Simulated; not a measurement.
# Ca13Pb3S16 at 2 levels of theory: results, times and hardware

The system is a periodic cell of composition Ca13Pb3S16. A run at the HSE06 level (64 atoms, 1×1×1 k mesh) needed 20 s, on one NVIDIA GB200 GPU and 8 threads of an Arm Neoverse V2.

Cell: 64 atoms, space group P1, edges of 11.388 Å, angles of 90°, 23.08 Å³ per atom. Single point with forces, populations and analysis of states, computed with an electronic-structure code. Settings: plane waves to 420 eV with PAW; a 1×1×1 k mesh; no spin polarisation. HSE06 took 20 s on one NVIDIA GB200 GPU and 8 threads of an Arm Neoverse V2. Result: gap 2.70 eV, largest force 0.147 eV/Å.

Starting cell: 64 atoms, space group P1, edges of 11.368 Å, angles of 90°, 22.95 Å³ per atom. Relaxation of the atoms and part of the cell, run with an electronic-structure code. Further output: populations. Settings: plane waves to 420 eV with PAW; a 1×1×1 shifted k mesh; no spin polarisation; symmetry off. PBEsol took 4.0 s on one NVIDIA GB200 GPU and 8 threads of an Arm Neoverse V2. Result: relaxed volume 23.08 Å³/atom, gap 2.59 eV.

The HSE06 run was launched with `dft run in.yaml --threads 8 --pin off --max-ram 118750MiB --runs-dir r --events-out ev --progress --plain --backend cuda --devices 0, --max-vram 170GiB`.

Each time is the wall time of a single run on a host shared with other jobs, which makes it rough. Other jobs may have used the GPU too. The program was a development build of December 2026, and later builds may differ in speed. Gaps are read on the k mesh, which can miss the band edges. The results hold for the settings shown, and need not be converged.
